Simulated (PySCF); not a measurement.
# C5H8O2Se: results and run times by method

C5H8O2Se (SMILES C=C(OC(C)=O)[Se]C) has 16 atoms, and is taken here as neutral and with spin multiplicity 1. An NMR calculation at the PBE0/pcSseg-1 level (200 basis functions) finished in 59 s in PySCF, on 1 thread of an Intel Xeon Platinum 8259CL (Cascade Lake). Every run below took under five minutes.

Neighbour distances: C–Se 1.92 to 1.95 Å, C–O 1.20 to 1.38 Å, C–C 1.32 to 1.51 Å, C–H 1.07 to 1.09 Å. NMR calculations, computed with PySCF 2.14.0 (with in-house routines). Settings: pcSseg-1 (200 functions); density fitting. Hardware for each run: 1 thread of an Intel Xeon Platinum 8259CL (Cascade Lake).
- OLYP (continuum solvent, water; also field gradients and a triplet excitation): 57 s; mean C shielding 90.6 ppm, mean H shielding 28.58 ppm, HOMO–LUMO gap 3.78 eV
- PBE0 (continuum solvent, chloroform): 59 s; mean C shielding 90.1 ppm, mean H shielding 28.56 ppm, HOMO–LUMO gap 5.87 eV

No cost ratio is given, since the runs differ in settings.

Times are wall-clock times, each measured once on a shared host, where other jobs can slow it. The results hold for the settings shown, and need not be converged.
